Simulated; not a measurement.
What PBE and r²SCAN cost for Ti2Cu3P3

The system is a crystal of composition Ti2Cu3P3. A run at the r²SCAN level (16 atoms, 6×6×6 k mesh) needed 2.2 min, on 1 thread of an Intel Xeon Platinum 8488C (Sapphire Rapids). Every run below took under ten minutes.

Cell: 16 atoms, space group R3c, edges of 7.127 Å, angles of 56°, 14.51 Å³ per atom. Single points with forces and stress, run with an electronic-structure code. Settings: a 6×6×6 k mesh; no spin polarisation. Each run used 1 thread of an Intel Xeon Platinum 8488C (Sapphire Rapids).

Method  Basis        Gap (eV)  Pressure (GPa)  Largest force (eV/Å)  Wall time  Notes
PBE     PAW, 420 eV  none      0.0             0.007                 6.4 min    also bands on a path, DOS, populations and fields on a grid
r²SCAN  PAW, 500 eV  none      −2.2            0.189                 2.2 min

No cost ratio is given, since the runs differ in settings.

The r²SCAN run was launched with:
    dft run input.yaml --threads 1 --pin off --max-ram 2560MiB --backend cpu --events-out ev --progress --plain --runs-dir out

Times are wall-clock times, each measured once on a host shared with other jobs, which makes it rough. The times of the program are those of a development build of December 2026. The results hold for the settings shown, and need not be converged.
